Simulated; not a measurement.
# Timings for Hf4As3N: PBEsol and r²SCAN

The system is a crystal of composition Hf4As3N. A relaxation of cell and atoms at the r²SCAN level (8 atoms, 8×8×8 k mesh) took 4.3 min, on 1 thread of an Arm Neoverse V2. Every run below took under five minutes.

Starting cell: 8 atoms, space group Pm-3m, edges of 5.181 Å, angles of 90°, 17.39 Å³ per atom. Relaxation of cell and atoms, run with an electronic-structure code. Settings: plane waves to 500 eV with PAW; an 8×8×8 k mesh; no spin polarisation. r²SCAN took 4.3 min on 1 thread of an Arm Neoverse V2. Result: relaxed volume 17.87 Å³/atom, no gap.

Starting cell: 8 atoms, space group Pm-3m, edges of 5.142 Å, angles of 90°, 17.00 Å³ per atom. Relaxation of cell and atoms, run with an electronic-structure code. Settings: plane waves to 420 eV with PAW; an 8×8×8 k mesh; no spin polarisation. PBEsol took 53 s on 1 thread of an AMD EPYC 9R45 (Zen 5). Result: relaxed volume 17.47 Å³/atom, no gap.

The r²SCAN run was launched with `dft run input.yaml --threads 1 --pin off --max-ram 2560MiB --backend cpu --events-out ev --progress --plain --runs-dir out`.

Times are wall-clock times, each measured once on a host shared with other jobs, which makes it rough. The times of the program are those of a development build of December 2026. The results hold for the settings shown, and need not be converged.
